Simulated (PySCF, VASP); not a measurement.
# MgHOF: results and run times by method

The system is MgHOF in a periodic box. A run at the G₀W₀@PBE0 level (4 atoms, 1×1×1 k mesh) needed 30 s in PySCF, on 2 threads of an Intel Xeon at 2.5 GHz (Skylake/Cascade Lake), building on an earlier run.

Cell: 4 atoms, edges of 10.000, 14.000 and 10.000 Å, angles of 90°. Single points, run with PySCF 2.14.0. Settings: Gaussian basis cc-pvdz (all-electron); a 1×1×1 k mesh; no spin polarisation; integrals read from an earlier run. Each run used 2 threads of an Intel Xeon at 2.5 GHz (Skylake/Cascade Lake).

| Method | Gap (eV) | Correlation energy (eV/atom) | Wall time | Notes |
| --- | --- | --- | --- | --- |
| RPA@PBE | – | −4.129 | 39 s | 3 frozen bands; time includes a second solve with a finite-size correction |
| G₀W₀@PBE0 | 10.52 | – | 30 s | 3 frozen bands |

No cost ratio is given, because of a start from an earlier run. The 10.52 eV of G₀W₀@PBE0 is a quasiparticle gap; its starting point has 6.59 eV.

The cell is the same as above. Single point with forces and stress, computed with VASP 6.6.1. Settings: plane waves to 520 eV with PAW (F, H, Mg, O); a 1×1×1 k mesh; no spin polarisation. PBE result: gap 4.47 eV, largest force 0.631 eV/Å.

The forces show that the atoms are well away from equilibrium.

The G₀W₀@PBE0 run was launched with `OMP_NUM_THREADS=2 python -u run.py > log`.

Times are wall-clock times, each measured once on a host shared with other jobs, which makes it rough. Gaps lie between the cell's highest filled and lowest empty level on the k mesh. Results belong to these settings; their convergence is not shown here.
